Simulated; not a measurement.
# How long does revPBE0 take for GeSi2H7F?

GeSi2H7F has 11 atoms, and is taken here with a charge of −1 and with spin multiplicity 2. A run at the revPBE0-D3(BJ)/ANO-RCC-VTZP level (239 basis functions) finished in 1.9 min, on 4 threads of an Arm Neoverse V1. Every run below took under five minutes.

Neighbour distances include: Ge–Si 2.38 Å, Si–Si 2.34 Å, Si–F 1.61 Å, Ge–H 1.54 Å. Single points, run with an electronic-structure code. Settings: unrestricted. Each run used 4 threads of an Arm Neoverse V1.
- revPBE0-D3(BJ) (ANO-RCC-VTZP, 239 functions; also forces): 1.9 min; energy −2782.99225 hartree
- r²SCANh-D3(BJ)-ATM (def2-TZVP, 195 functions): 21 s; energy −2760.01133 hartree

No cost ratio is given, since the runs differ in settings.

The revPBE0-D3(BJ)/ANO-RCC-VTZP run was launched with `dft run in.yaml --threads 4 --pin off --events-out ev --progress --plain --max-ram 10444MiB`.

Times are wall-clock times, each measured once on a shared host, where other jobs can slow it. The program was a development build of December 2026, and later builds may differ in speed. Unless noted, its times include a search for a lower state from other starts. Results belong to these settings; their convergence is not shown here.
